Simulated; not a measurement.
# What PBE and r²SCAN cost for GeAs2

The system is a crystal of composition GeAs2. A relaxation of cell and atoms at the r²SCAN level (6 atoms, 8×8×8 k mesh) needed 79 s, on 1 thread of an Arm Neoverse V2. Every run below took under five minutes.

Starting cell: 6 atoms, space group Fd-3m, edges of 5.532 Å, angles of 60°, 19.95 Å³ per atom. Relaxations of cell and atoms, computed with an electronic-structure code. Settings: an 8×8×8 k mesh; no spin polarisation. Hardware for each run: 1 thread of an Arm Neoverse V2.

| Method | Basis | Relaxed volume (Å³/atom) | Gap (eV) | Wall time |
| --- | --- | --- | --- | --- |
| PBE | PAW, 420 eV | 20.70 | none | 46 s |
| r²SCAN | PAW, 500 eV | 20.42 | none | 79 s |

No cost ratio is given, since the runs differ in settings.

The r²SCAN run was launched with `dft run input.yaml --threads 1 --pin off --max-ram 3072MiB --backend cpu --events-out ev --progress --plain --runs-dir out`.

Each time is the wall time of a single run on a shared host, where other jobs can slow it. The program was a development build of December 2026, and later builds may differ in speed. Results belong to these settings; their convergence is not shown here.
